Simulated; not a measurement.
# Timings for Sr3: PBE, CCSD(T) and more

Sr3 has 3 atoms, and is taken here as neutral and with spin multiplicity 5, which need not be its ground state. A run at the CCSD(T)/def2-TZVPP level (120 basis functions) needed 23 s, on 4 threads of an Arm Neoverse V1, building on an earlier run. Every run below took under a minute.

Neighbour distances: Sr–Sr 3.71 Å. Single points, computed with an electronic-structure code. Settings: unrestricted; no search from other starts. Hardware for each run: 4 threads of an Arm Neoverse V1.

| Method | Basis | Energy (hartree) | Correlation energy (hartree) | Wall time | Notes |
| --- | --- | --- | --- | --- | --- |
| PBE | def2-TZVP (99 functions) | −92.04151 | – | 1.8 s | core potential; started from an earlier run |
| r²SCAN | def2-TZVP (99 functions) | −92.06767 | – | 9.5 s | core potential; started from an earlier run |
| HF | STO-3G (66 functions) | −9297.14516 | – | 2.2 s |  |
| HSE06 | def2-TZVP (99 functions) | −92.01429 | – | 2.0 s | core potential; started from an earlier run |
| ωB97M-V | def2-TZVP (99 functions) | −91.81257 | – | 13 s | core potential; started from an earlier run |
| ωB97X-V | def2-TZVP (99 functions) | −91.95757 | – | 26 s | core potential; started from an earlier run |
| PBE-QIDH | def2-TZVP (99 functions) | −91.84534 | – | 3.7 s | no frozen orbitals; core potential; started from an earlier run |
| MP2 | def2-TZVP (99 functions) | −91.46723 | −0.46814 | 1.0 s | no frozen orbitals; core potential; started from an earlier run |
| RPA@PBE | def2-TZVP (99 functions) | −91.73587 | −0.77425 | 2.5 s | no frozen orbitals; core potential; started from an earlier run |
| CCSD(T) | def2-TZVPP (120 functions) | −91.67237 | −0.67313 | 23 s | no frozen orbitals; core potential; started from an earlier run |

No ratio to PBE/def2-TZVP is drawn for the higher levels, because of different settings or a start from an earlier run. ⟨S²⟩ of the unrestricted determinant reaches 6.32, against 6.00 for a pure spin state. The T1 diagnostic reaches 0.079, so coupled cluster is less dependable here than usual.

The CCSD(T)/def2-TZVPP run was launched with `dft run in.yaml --threads 4 --pin off --events-out ev --progress --plain --max-ram 3916MiB`.

Each time is the wall time of a single run on a host shared with other jobs, which makes it rough. The program was a development build of December 2026, and later builds may differ in speed. Results belong to these settings; their convergence is not shown here.
